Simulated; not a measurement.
# How long does CCSD(T) take for CHNZn?

CHNZn has 4 atoms, and is taken here as neutral and with spin multiplicity 1. A run at the CCSD(T)/def2-TZVPP level (140 basis functions) finished in 6.0 s, on 2 threads of an Arm Neoverse V2. Every run below took under ten seconds.

Neighbour distances: C–N 1.15 Å, C–H 1.07 Å. No bond of normal length joins CHN and Zn, which come within 3.86 Å. Single points, computed with an electronic-structure code. Each run used 2 threads of an Arm Neoverse V2.

| Method | Basis | Energy (hartree) | Correlation energy (hartree) | HOMO–LUMO gap (eV) | Dipole (D) | Wall time | Notes |
| --- | --- | --- | --- | --- | --- | --- | --- |
| LDA | def2-TZVPP (140 functions) | −1869.14874 | – | 4.49 | – | 0.55 s |  |
| revPBE-D4 | def2-TZVPP (140 functions) | −1872.72396 | – | 4.44 | – | 0.91 s |  |
| B97M-V | def2-TZVPP (140 functions) | −1872.49139 | – | 4.46 | – | 4.1 s |  |
| r²SCAN-D4 | def2-TZVPP (140 functions) | −1872.77939 | – | 4.97 | 2.77 | 2.2 s | also forces |
| CAM-B3LYP-D4 | def2-TZVPP (140 functions) | −1872.92621 | – | 7.98 | – | 1.4 s |  |
| HSE06-D4 | def2-TZVPP (140 functions) | −1872.48532 | – | 5.11 | – | 1.3 s |  |
| PBE0-D4 | def2-TZVPP (140 functions) | −1872.49181 | – | 5.87 | – | 1.2 s |  |
| B2PLYP | def2-TZVPP (140 functions) | −1872.51011 | – | – | – | 2.2 s | 11 frozen orbitals |
| MP2 | def2-QZVPP (244 functions) | −1871.65407 | −0.89186 | – | – | 5.0 s | 11 frozen orbitals |
| RPA@PBE | def2-TZVPP (140 functions) | −1871.81903 | −1.14988 | – | – | 2.0 s | 11 frozen orbitals |
| CCSD(T) | def2-TZVPP (140 functions) | −1871.54767 | −0.82934 | – | – | 6.0 s | 11 frozen orbitals |

At the same numerical settings on the same kind of machine, B2PLYP/def2-TZVPP took about 0.53 times as long as B97M-V/def2-TZVPP, RPA@PBE/def2-TZVPP about 0.48 times and CCSD(T)/def2-TZVPP about 1.5 times. A ratio under one can come from fewer iterations or a quieter host. No ratio to B97M-V/def2-TZVPP is drawn for MP2/def2-QZVPP, since the runs differ in settings.

The CCSD(T)/def2-TZVPP run was launched with `dft run in.yaml --threads 2 --pin off --events-out ev --progress --plain --max-ram 4352MiB`.

Times are wall-clock times, each measured once on a host shared with other jobs, which makes it rough. The times of the program are those of a development build of December 2026. Unless noted, its times include a search for a lower state from other starts. The results hold for the settings shown, and need not be converged.
